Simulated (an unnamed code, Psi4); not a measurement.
# How long does CCSD(T) take for CH3BeI?

CH3BeI has 6 atoms, and is taken here as neutral and with spin multiplicity 1. A run at the CCSD(T)/def2-TZVPP level (142 basis functions) needed 18 s in the unnamed code, on 4 threads of an Arm Neoverse V1, building on an earlier run.

Neighbour distances: Be–I 2.18 Å, Be–C 1.67 Å, C–H 1.10 Å. Single points, run with the unnamed code. Settings: no search from other starts; core potential; started from an earlier run. Hardware for each run: 4 threads of an Arm Neoverse V1.

| Method | Basis | Energy (hartree) | Correlation energy (hartree) | HOMO–LUMO gap (eV) | Dipole (D) | Wall time | Notes |
| --- | --- | --- | --- | --- | --- | --- | --- |
| PBE-D4 | def2-TZVP (118 functions) | −352.33862 | – | 5.70 | 0.89 | 0.96 s | also forces |
| r²SCAN-D4 | def2-TZVP (118 functions) | −352.52339 | – | 6.40 | – | 1.7 s |  |
| HF | def2-TZVP (118 functions) | −350.99878 | – | 11.78 | – | 0.50 s |  |
| CAM-B3LYP-D4 | def2-TZVP (118 functions) | −352.41168 | – | 9.51 | – | 1.1 s |  |
| LC-ωPBE | def2-TZVP (118 functions) | −352.43679 | – | 11.78 | – | 1.0 s |  |
| r²SCAN0-D4 | def2-TZVP (118 functions) | −352.49699 | – | 8.04 | – | 1.8 s |  |
| B2PLYP | def2-TZVP (118 functions) | −352.22382 | – | – | – | 1.7 s | 5 frozen orbitals |
| MP2 | def2-TZVP (118 functions) | −351.73274 | −0.73395 | – | – | 0.91 s | 5 frozen orbitals |
| RPA@PBE | def2-TZVP (118 functions) | −352.01425 | −1.03749 | – | – | 1.8 s | 5 frozen orbitals |
| CCSD(T) | def2-TZVPP (142 functions) | −351.75409 | −0.75410 | – | – | 18 s | 5 frozen orbitals |

No ratio to PBE-D4/def2-TZVP is drawn for the higher levels, since the runs differ in settings.

Another geometry was used too. Neighbour distances: Be–I 2.20 Å, Be–C 1.71 Å, C–H 1.09 Å. Single points, run with Psi4 1.11. Settings: core potential.

| Method | Basis | Energy (hartree) | Correlation energy (hartree) | HOMO–LUMO gap (eV) | Dipole (D) | Notes |
| --- | --- | --- | --- | --- | --- | --- |
| ωB97M-V | LANL2DZ (32 functions) | −65.99413 | – | 11.20 | 1.63 | density fitting; Cartesian functions |
| MP3 | def2-SVPD (91 functions) | −351.26656 | −0.33508 | – | – | 5 frozen orbitals; density fitting; density fitting for correlation |
| CCSD | def2-SVPD (91 functions) | −351.26905 | −0.33755 | – | – | 5 frozen orbitals |

No ratio to ωB97M-V/LANL2DZ is drawn for MP3/def2-SVPD or CCSD/def2-SVPD, since the runs differ in hardware and settings.

The CCSD(T)/def2-TZVPP run was launched with `dft run in.yaml --threads 4 --pin off --events-out ev --progress --plain --max-ram 3916MiB`.

Times are wall-clock times, each measured once on a host shared with other jobs, which makes it rough. The times of the unnamed code are those of a development build of December 2026. Results belong to these settings; their convergence is not shown here.
